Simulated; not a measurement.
# C6H5BCl2: results and run times by method

C6H5BCl2 (SMILES ClBc1ccc(Cl)cc1) has 14 atoms, and is taken here as neutral and with spin multiplicity 1. A run at the CCSD(T)/def2-SVP level (159 basis functions) needed 50 s, on 4 threads of an Arm Neoverse V1. Every run below took under a minute.

Neighbour distances include: C–Cl 1.73 Å, B–Cl 1.76 Å, C–C 1.39 to 1.41 Å, B–C 1.54 Å. Single points, computed with an electronic-structure code. Hardware for each run: 4 threads of an Arm Neoverse V1.
- MP2 (def2-TZVPP, 371 functions; 17 frozen orbitals): 15 s; energy −1175.37430 hartree, correlation energy −1.40941 hartree
- CCSD(T) (def2-SVP, 159 functions; 17 frozen orbitals): 50 s; energy −1174.60145 hartree, correlation energy −1.22657 hartree

No cost ratio is given, since the runs differ in settings.

Another geometry was used too. Neighbour distances include: C–Cl 1.72 Å, B–Cl 1.70 Å, C–C 1.38 to 1.40 Å, B–C 1.55 Å. Single point, computed with an electronic-structure code. Settings: def2-SVP (159 functions); no search from other starts. r²SCAN-D4 took 2.7 s on 4 threads of an Arm Neoverse V1. Result: energy −1176.26023 hartree.

The CCSD(T)/def2-SVP run was launched with `dft run input.yaml --threads 4 --pin off --max-ram 7830MiB --events-out events.jsonl --progress --plain --runs-dir runs`.

Times are wall-clock times, each measured once on a host shared with other jobs, which makes it rough. The times of the program are those of a development build of December 2026. Unless noted, its times include a search for a lower state from other starts. Results belong to these settings; their convergence is not shown here.
